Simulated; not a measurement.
# What PBE and CCSDT(Q) cost for LiS

LiS has 2 atoms, and is taken here with a charge of −1 and with spin multiplicity 5, which need not be its ground state. A run at the CCSDT(Q)/aug-cc-pVDZ level (50 basis functions) took 2.5 min, on 1 thread of an Intel Xeon at 2.5 GHz.

Neighbour distances: Li–S 2.27 Å. Single points, run with an electronic-structure code. Each run used 1 thread of an Intel Xeon at 2.5 GHz.

| Method | Basis | Energy (hartree) | Correlation energy (hartree) | Wall time | Notes |
| --- | --- | --- | --- | --- | --- |
| BLYP | aug-cc-pVDZ (50 functions) | −405.58095 | – | 35 s | unrestricted |
| PBE | aug-cc-pVDZ (50 functions) | −405.39038 | – | 43 s | unrestricted |
| r²SCAN | aug-cc-pVDZ (50 functions) | −405.55011 | – | 75 s | unrestricted |
| HF | aug-cc-pVDZ (50 functions) | −404.91377 | – | 14 s | unrestricted |
| B3LYP | aug-cc-pVDZ (50 functions) | −405.61233 | – | 32 s | unrestricted |
| PBE0 | aug-cc-pVDZ (50 functions) | −405.43067 | – | 41 s | unrestricted |
| r²SCAN0 | aug-cc-pVDZ (50 functions) | −405.54983 | – | 1.7 min | unrestricted |
| B2PLYP | aug-cc-pVDZ (50 functions) | −405.43605 | – | 1.8 min | 6 frozen orbitals; unrestricted |
| RPA@PBE | aug-cc-pVDZ (50 functions) | −405.11052 | −0.20614 | 98 s | 6 frozen orbitals; unrestricted |
| CCSD(T) | aug-cc-pVDZ (50 functions) | −405.03214 | −0.11838 | 2.2 min | 6 frozen orbitals; unrestricted |
| CCSDT | def2-SVPD (39 functions) | −404.88758 | −0.12634 | 14 s | 5 frozen orbitals; restricted open-shell; no search from other starts |
| CCSDT(Q) | aug-cc-pVDZ (50 functions) | −405.03295 | −0.11918 | 2.5 min | 6 frozen orbitals; unrestricted |

No ratio to PBE/aug-cc-pVDZ is drawn for the higher levels, because of different settings or searches for a lower state. The highest filled level lies above zero in at least one run, where the extra charge is then held only by the finite basis. CCSDT(Q)/aug-cc-pVDZ lies 0.81 millihartree below CCSD(T)/aug-cc-pVDZ. A busy host probably lengthened the runs of HF/aug-cc-pVDZ, CCSD(T)/aug-cc-pVDZ and CCSDT(Q)/aug-cc-pVDZ.

The CCSDT(Q)/aug-cc-pVDZ run was launched with `dft run in.yaml --threads 1 --pin off --events-out ev --progress --plain --max-ram 2393MiB`.

Times are wall-clock times, each measured once on a shared host, where other jobs can slow it. The program was a development build of December 2026, and later builds may differ in speed. Unless noted, its times include a search for a lower state from other starts. The results hold for the settings shown, and need not be converged.
